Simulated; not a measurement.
# Cd4TeO3: results and run times by method

The system is a crystal of composition Cd4TeO3. A run at the r²SCAN level (8 atoms, 12×12×4 k mesh) finished in 54 s, on 1 thread of an Intel Xeon 6975P-C (Granite Rapids). Every run below took under a minute.

Cell: 8 atoms, space group P3m1, edges of 3.828, 3.828 and 12.933 Å, angles of 90°, 90° and 120°, 20.51 Å³ per atom. Single points with forces and stress, computed with an electronic-structure code. Settings: no spin polarisation. Hardware for each run: 1 thread of an Intel Xeon 6975P-C (Granite Rapids).

| Method | Basis | k mesh | Gap (eV) | Pressure (GPa) | Largest force (eV/Å) | Wall time |
| --- | --- | --- | --- | --- | --- | --- |
| PBE | PAW, 420 eV | 6×6×2 | none | −0.1 | 0.137 | 6.7 s |
| r²SCAN | PAW, 500 eV | 12×12×4 | none | −2.6 | 0.151 | 54 s |

No ratio is drawn from the two times, since the runs differ in settings.

The r²SCAN run was launched with `dft run input.yaml --threads 1 --pin off --max-ram 2560MiB --backend cpu --events-out ev --progress --plain --runs-dir out`.

Times are wall-clock times, each measured once on a shared host, where other jobs can slow it. The times of the program are those of a development build of December 2026. Results belong to these settings; their convergence is not shown here.
